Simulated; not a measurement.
# C2H5BO: results and run times by method

C2H5BO (SMILES BCC=O) has 9 atoms, and is taken here as neutral and with spin multiplicity 1. A run at the CCSD(T)/def2-TZVPP level (194 basis functions) took 53 s, on 2 threads of an Arm Neoverse V2.

Neighbour distances include: C–O 1.20 Å, C–C 1.49 Å, B–C 1.56 Å, C–H 1.09 to 1.11 Å. Single points, computed with an electronic-structure code. Hardware for each run: 2 threads of an Arm Neoverse V2.

| Method | Basis | Energy (hartree) | Correlation energy (hartree) | HOMO–LUMO gap (eV) | Dipole (D) | Wall time | Notes |
| --- | --- | --- | --- | --- | --- | --- | --- |
| LDA | def2-TZVPP (194 functions) | −177.74878 | – | 3.01 | – | 1.0 s |  |
| revPBE-D4 | def2-TZVPP (194 functions) | −179.29068 | – | 3.21 | – | 1.7 s |  |
| B97M-V | def2-TZVPP (194 functions) | −179.31690 | – | 3.91 | – | 8.0 s |  |
| r²SCAN-D4 | def2-TZVPP (194 functions) | −179.22187 | – | 3.85 | 2.63 | 4.0 s | also forces |
| HSE06-D4 | def2-TZVPP (194 functions) | −179.10335 | – | 4.93 | – | 2.5 s |  |
| LC-ωPBE | def2-TZVPP (194 functions) | −179.20584 | – | 10.81 | – | 2.0 s |  |
| PBE0-D4 | def2-TZVPP (194 functions) | −179.11378 | – | 5.72 | – | 2.2 s |  |
| PBE-QIDH | def2-TZVPP (194 functions) | −179.08170 | – | – | – | 3.9 s | 4 frozen orbitals |
| MP2 | def2-QZVPP (378 functions) | −178.94761 | −0.70266 | – | – | 16 s | 4 frozen orbitals |
| RPA@PBE | def2-TZVPP (194 functions) | −179.28223 | −1.08973 | – | – | 4.4 s | 4 frozen orbitals |
| CCSD(T) | def2-TZVPP (194 functions) | −178.95280 | −0.71629 | – | – | 53 s | 4 frozen orbitals |

At the same numerical settings on the same kind of machine, PBE-QIDH/def2-TZVPP took about 3.9 times as long as LDA/def2-TZVPP, RPA@PBE/def2-TZVPP about 4.4 times and CCSD(T)/def2-TZVPP about 53 times. No ratio to LDA/def2-TZVPP is drawn for r²SCAN-D4/def2-TZVPP or MP2/def2-QZVPP, since the runs differ in settings.

The CCSD(T)/def2-TZVPP run was launched with `dft run in.yaml --threads 2 --pin off --events-out ev --progress --plain --max-ram 4352MiB`.

Times are wall-clock times, each measured once on a host shared with other jobs, which makes it rough. The program was a development build of December 2026, and later builds may differ in speed. Unless noted, its times include a search for a lower state from other starts. The results hold for the settings shown, and need not be converged.
